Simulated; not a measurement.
# How long does B3LYP take for AlN2H6Cl?

AlN2H6Cl has 10 atoms, and is taken here as neutral and with spin multiplicity 1. A geometry optimisation at the B3LYP-D4/6-31G* level (80 basis functions) finished in 54 s, on 1 thread of an Arm Neoverse V2.

Neighbour distances at the start: Al–Cl 2.20 Å, Al–N 1.77 Å, N–H 1.01 Å, H–H 0.71 Å. No bond of normal length joins AlN2H4Cl and H2, which come within 2.58 Å. Geometry optimisation, run with an electronic-structure code. Settings: 6-31G* (80 functions). B3LYP-D4 took 54 s on 1 thread of an Arm Neoverse V2. Result: energy −815.86774 hartree, dipole 2.96 D.

Neighbour distances at the start: Al–Cl 2.11 Å, Al–N 1.77 to 1.87 Å, N–H 1.02 Å, H–H 0.73 Å. No bond of normal length joins AlN2H4Cl and H2, which come within 2.27 Å. Geometry optimisation, computed with an electronic-structure code. Settings: def2-SVP (94 functions). PBE took 38 s on 2 threads of an AMD EPYC 7R43 (Zen 3). Result: energy −815.07989 hartree, dipole 2.59 D.

The B3LYP-D4/6-31G* run was launched with `dft run input.yaml --threads 1 --pin off --max-ram 2048MiB --backend cpu --events-out ev --progress --plain --runs-dir out`.

Each time is the wall time of a single run on a host shared with other jobs, which makes it rough. The times of the program are those of a development build of December 2026. Unless noted, its times include a search for a lower state from other starts. The results hold for the settings shown, and need not be converged.
